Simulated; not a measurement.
# The cost of calculations on BSiH3S

BSiH3S (SMILES [BH3-][Si+]=S) has 6 atoms, and is taken here as neutral and with spin multiplicity 1. A run at the CCSD(T)/def2-TZVPP level (157 basis functions) took 12 s, on 2 threads of an Arm Neoverse V1. Every run below took under a minute.

Neighbour distances: Si–S 1.99 Å, B–Si 1.93 Å, B–H 1.20 Å. Single points, run with an electronic-structure code. Hardware for each run: 2 threads of an Arm Neoverse V1.

| Method | Basis | Energy (hartree) | Wall time | Notes |
| --- | --- | --- | --- | --- |
| r²SCAN-D4 | def2-SVP (65 functions) | −714.01309 | 1.0 s | no search from other starts |
| HF | STO-3G (26 functions) | −704.83273 | 0.10 s |  |

No ratio is drawn from the two times, since the runs differ in settings.

Another geometry was used too. Neighbour distances: Si–S 1.91 Å, B–Si 1.95 Å, B–H 1.21 Å. Single point, run with an electronic-structure code. Settings: def2-TZVPP (157 functions). CCSD(T) (11 frozen orbitals) took 12 s on 2 threads of an Arm Neoverse V1. Result: energy −713.35846 hartree, correlation energy −0.46320 hartree.

The CCSD(T)/def2-TZVPP run was launched with `dft run input.yaml --threads 2 --pin off --max-ram 4350MiB --events-out events.jsonl --progress --plain --runs-dir runs`.

Each time is the wall time of a single run on a host shared with other jobs, which makes it rough. The times of the program are those of a development build of December 2026. Unless noted, its times include a search for a lower state from other starts. Results belong to these settings; their convergence is not shown here.
